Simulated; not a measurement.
# ZnSiH4TeS at 11 levels of theory: results, times and hardware

ZnSiH4TeS has 8 atoms, and is taken here as neutral and with spin multiplicity 1. A run at the CCSD(T)/def2-TZVPP level (254 basis functions) finished in 2.4 min, on 4 threads of an Intel Xeon Platinum 8488C (Sapphire Rapids). Every run below took under five minutes.

Neighbour distances include: Zn–Te 3.02 Å, Si–Te 2.54 Å, Zn–S 2.24 Å, Si–S 2.09 Å. Single points, computed with an electronic-structure code. Settings: core potential. Each one ran with 4 threads of an Intel Xeon Platinum 8488C (Sapphire Rapids).

| Method | Basis | Energy (hartree) | Correlation energy (hartree) | HOMO–LUMO gap (eV) | Dipole (D) | Wall time | Notes |
| --- | --- | --- | --- | --- | --- | --- | --- |
| BLYP-D4 | def2-TZVPP (254 functions) | −2737.64516 | – | 3.92 | – | 2.2 s |  |
| revPBE-D4 | def2-TZVPP (254 functions) | −2737.42380 | – | 4.03 | – | 2.0 s |  |
| B97M-V | def2-TZVPP (254 functions) | −2737.07059 | – | 4.39 | – | 7.0 s |  |
| r²SCAN-D4 | def2-TZVPP (254 functions) | −2737.65172 | – | 4.47 | 1.94 | 4.4 s | also forces |
| HSE06-D4 | def2-TZVPP (254 functions) | −2737.10110 | – | 5.07 | – | 4.0 s |  |
| LC-ωPBE | def2-TZVPP (254 functions) | −2737.20707 | – | 10.30 | – | 2.7 s |  |
| PBE0-D4 | def2-TZVPP (254 functions) | −2737.11906 | – | 5.82 | – | 3.4 s |  |
| PBE-QIDH | def2-TZVPP (254 functions) | −2736.53022 | – | – | – | 6.0 s | 23 frozen orbitals |
| MP2 | def2-QZVPP (442 functions) | −2735.26069 | −1.50403 | – | – | 18 s | 23 frozen orbitals |
| RPA@PBE | def2-TZVPP (254 functions) | −2735.39750 | −1.79028 | – | – | 4.8 s | 23 frozen orbitals |
| CCSD(T) | def2-TZVPP (254 functions) | −2734.98079 | −1.28736 | – | – | 2.4 min | 23 frozen orbitals |

At the same numerical settings on the same kind of machine, PBE-QIDH/def2-TZVPP took about 2.8 times as long as BLYP-D4/def2-TZVPP, RPA@PBE/def2-TZVPP about 2.2 times and CCSD(T)/def2-TZVPP about 67 times. No ratio to BLYP-D4/def2-TZVPP is drawn for r²SCAN-D4/def2-TZVPP or MP2/def2-QZVPP, since the runs differ in settings.

The CCSD(T)/def2-TZVPP run was launched with `dft run in.yaml --threads 4 --pin off --events-out ev --progress --plain --max-ram 10444MiB`.

Each time is the wall time of a single run on a shared host, where other jobs can slow it. The program was a development build of December 2026, and later builds may differ in speed. Unless noted, its times include a search for a lower state from other starts. Results belong to these settings; their convergence is not shown here.
